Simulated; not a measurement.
# The cost of calculations on C8H7Cl

C8H7Cl (SMILES C=Cc1ccccc1Cl) has 16 atoms, and is taken here as neutral and with spin multiplicity 1. A run at the CCSD(T)/def2-SVP level (165 basis functions) took 2.4 min, on 2 threads of an Arm Neoverse V1.

Neighbour distances: C–Cl 1.75 Å, C–C 1.34 to 1.47 Å, C–H 1.09 Å. Single points, run with an electronic-structure code. Each run used 2 threads of an Arm Neoverse V1.

| Method | Basis | Energy (hartree) | Correlation energy (hartree) | Wall time | Notes |
| --- | --- | --- | --- | --- | --- |
| MP2 | def2-TZVPP (388 functions) | −768.07189 | −1.45402 | 38 s | 13 frozen orbitals |
| CCSD(T) | def2-SVP (165 functions) | −767.41742 | −1.29071 | 2.4 min | 13 frozen orbitals |

No cost ratio is given, since the runs differ in settings.

Another geometry was used too. Neighbour distances: C–Cl 1.73 Å, C–C 1.33 to 1.46 Å, C–H 1.08 Å. Single point, computed with an electronic-structure code. Settings: def2-SVP (165 functions); no search from other starts. r²SCAN-D4 took 5.1 s on 2 threads of an Arm Neoverse V1. Result: energy −768.66553 hartree, HOMO–LUMO gap 4.09 eV.

The CCSD(T)/def2-SVP run was launched with `dft run input.yaml --threads 2 --pin off --max-ram 5220MiB --events-out events.jsonl --progress --plain --runs-dir runs`.

Times are wall-clock times, each measured once on a host shared with other jobs, which makes it rough. The times of the program are those of a development build of December 2026. Unless noted, its times include a search for a lower state from other starts. The results hold for the settings shown, and need not be converged.
